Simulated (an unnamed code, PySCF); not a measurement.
The cost of calculations on C2H6O2Se

C2H6O2Se (SMILES C[Se]C(O)O) has 11 atoms, and is taken here as neutral and with spin multiplicity 1. A run at the CCSD(T)/def2-TZVPP level (256 basis functions) needed 6.0 min in the unnamed code, on 4 threads of an Arm Neoverse V1.

Neighbour distances: C–Se 1.94 to 1.97 Å, C–O 1.38 to 1.39 Å, O–H 0.96 to 0.97 Å, C–H 1.09 Å. Single points, run with the unnamed code. Each run used 4 threads of an Arm Neoverse V1.

Method     Basis                       Energy (hartree)  Correlation energy (hartree)  HOMO–LUMO gap (eV)  Dipole (D)  Wall time  Notes
PBE-D4     def2-TZVPP (256 functions)  −2631.29959       –                             4.42                1.77        2.9 s      also forces
r²SCAN-D4  def2-TZVPP (256 functions)  −2631.78470       –                             4.95                1.88        6.0 s      also forces
PBE0-D4    def2-TZVPP (256 functions)  −2631.38362       –                             6.50                –           3.8 s
ωB97M-V    def2-TZVPP (256 functions)  −2631.69332       –                             10.52               1.79        14 s       also forces
ωB97X-V    def2-TZVPP (256 functions)  −2631.62130       –                             10.90               –           9.5 s
B2PLYP     def2-TZVPP (256 functions)  −2631.36508       –                             –                   –           7.5 s      13 frozen orbitals
MP2        def2-QZVPP (497 functions)  −2630.40913       −1.46929                      –                   –           32 s       13 frozen orbitals
CCSD(T)    def2-TZVPP (256 functions)  −2630.05599       −1.17421                      –                   –           6.0 min    13 frozen orbitals

With matching settings and hardware, r²SCAN-D4/def2-TZVPP took about 2.1 times as long as PBE-D4/def2-TZVPP, and ωB97M-V/def2-TZVPP about 4.8 times. No ratio to PBE-D4/def2-TZVPP is drawn for the other higher levels, since the runs differ in settings.

Neighbour distances: C–Se 1.94 to 1.97 Å, C–O 1.38 to 1.39 Å, O–H 0.96 to 0.97 Å, C–H 1.09 Å. Single points with forces, run with PySCF 2.14.0. Each run used 1 thread of an Intel Xeon at 2.5 GHz (Skylake/Cascade Lake).

Method  Basis                      Energy (hartree)  HOMO–LUMO gap (eV)  Dipole (D)
PBE     def2-TZVP (208 functions)  −2631.28682       4.42                1.79
HF      def2-SVP (118 functions)   −2628.30523       13.01               1.92
PBE0    def2-SVP (118 functions)   −2630.80729       6.72                1.82

No ratio to PBE/def2-TZVP is drawn for PBE0/def2-SVP, since the runs differ in settings. A busy host probably lengthened the run of PBE0/def2-SVP.

The CCSD(T)/def2-TZVPP run was launched with:
    dft run in.yaml --threads 4 --pin off --events-out ev --progress --plain --max-ram 10444MiB

Each time is the wall time of a single run on a shared host, where other jobs can slow it. The times of the unnamed code are those of a development build of December 2026. Unless noted, its times include a search for a lower state from other starts. Results belong to these settings; their convergence is not shown here.
